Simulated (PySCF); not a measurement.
# The cost of calculations on C6H6O2

C6H6O2 (SMILES C#CC(=O)OCC=C) has 14 atoms, and is taken here as neutral and with spin multiplicity 1. A TDDFT calculation at the PBE0/def2-SVPD level (214 basis functions) took 36 s in PySCF, on 1 thread of an Arm Neoverse V1.

Neighbour distances: C–O 1.20 to 1.43 Å, C–C 1.20 to 1.50 Å, C–H 1.05 to 1.09 Å. TDDFT calculations with polarisability, run with PySCF 2.14.0 (with in-house routines). Settings: def2-SVPD (214 functions); density fitting. Each one ran with 1 thread of an Arm Neoverse V1.

| Method | Lowest singlet excitation (eV) | HOMO–LUMO gap (eV) | Wall time | Notes |
| --- | --- | --- | --- | --- |
| OLYP | 4.49 | 4.39 | 57 s | 1 singlet and 2 triplets |
| PBE0 | 4.93 | 6.62 | 36 s | 6 singlets and 2 triplets |

No ratio is drawn from the two times, since the runs differ in settings.

Each time is the wall time of a single run on a shared host, where other jobs can slow it. The results hold for the settings shown, and need not be converged.
